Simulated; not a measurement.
# The cost of calculations on Al4Bi3As

The system is a crystal of composition Al4Bi3As. A run at the r²SCAN level (8 atoms, 8×8×8 k mesh) finished in 67 s, on 2 threads of an Arm Neoverse V2. Every run below took under five minutes.

Cell: 8 atoms, space group R3m, edges of 14.540 Å, angles of 17.3°, 29.75 Å³ per atom. Single points with forces, stress and bands on a path, run with an electronic-structure code. Settings: an 8×8×8 k mesh; no spin polarisation. Hardware for each run: 2 threads of an Arm Neoverse V2.
- PBE (plane waves to 420 eV with PAW): 38 s; no gap, pressure 1.4 GPa, largest force 0.074 eV/Å
- r²SCAN (plane waves to 500 eV with PAW): 67 s; no gap, pressure 0.0 GPa, largest force 0.012 eV/Å

No cost ratio is given, since the runs differ in settings.

The r²SCAN run was launched with `dft run input.yaml --threads 2 --pin off --max-ram 3686MiB --backend cpu --events-out ev --progress --plain --runs-dir out`.

Each time is the wall time of a single run on a shared host, where other jobs can slow it. The times of the program are those of a development build of December 2026. The results hold for the settings shown, and need not be converged.
